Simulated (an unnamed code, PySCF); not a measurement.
# C4H13BN2: results and run times by method

C4H13BN2 (SMILES CCC(C)NBN) has 20 atoms, and is taken here as neutral and with spin multiplicity 1. A run at the CCSD(T)/def2-SVP level (163 basis functions) finished in 62 s in the unnamed code, on 4 threads of an Arm Neoverse V1.

Neighbour distances include: C–N 1.46 Å, C–C 1.53 to 1.54 Å, B–N 1.41 to 1.42 Å, N–H 1.01 Å. Single points, run with the unnamed code. Each run used 4 threads of an Arm Neoverse V1.

| Method | Basis | Energy (hartree) | Correlation energy (hartree) | Wall time | Notes |
| --- | --- | --- | --- | --- | --- |
| MP2 | def2-TZVPP (399 functions) | −294.05782 | −1.23437 | 13 s | 7 frozen orbitals |
| CCSD(T) | def2-SVP (163 functions) | −293.62148 | −1.12158 | 62 s | 7 frozen orbitals |

No ratio is drawn from the two times, since the runs differ in settings.

Another geometry was used too. Neighbour distances include: C–N 1.44 Å, C–C 1.52 to 1.54 Å, B–N 1.40 Å, N–H 1.00 to 1.01 Å. NMR calculation with field gradients and fields on a grid, computed with PySCF 2.14.0 (with in-house routines). Settings: pcSseg-1 (184 functions); density fitting; PBE0. Result: mean C shielding 154.4 ppm, mean H shielding 30.00 ppm, HOMO–LUMO gap 7.78 eV.

Neighbour distances include: C–N 1.44 Å, C–C 1.52 to 1.54 Å, B–N 1.40 Å, N–H 1.00 to 1.01 Å. Single point, run with the unnamed code. Settings: def2-SVP (163 functions); no search from other starts. r²SCAN-D4 took 2.5 s on 4 threads of an Arm Neoverse V1. Result: energy −294.29411 hartree.

The CCSD(T)/def2-SVP run was launched with `dft run input.yaml --threads 4 --pin off --max-ram 7830MiB --events-out events.jsonl --progress --plain --runs-dir runs`.

Times are wall-clock times, each measured once on a host shared with other jobs, which makes it rough. The times of the unnamed code are those of a development build of December 2026. Unless noted, its times include a search for a lower state from other starts. Results belong to these settings; their convergence is not shown here.
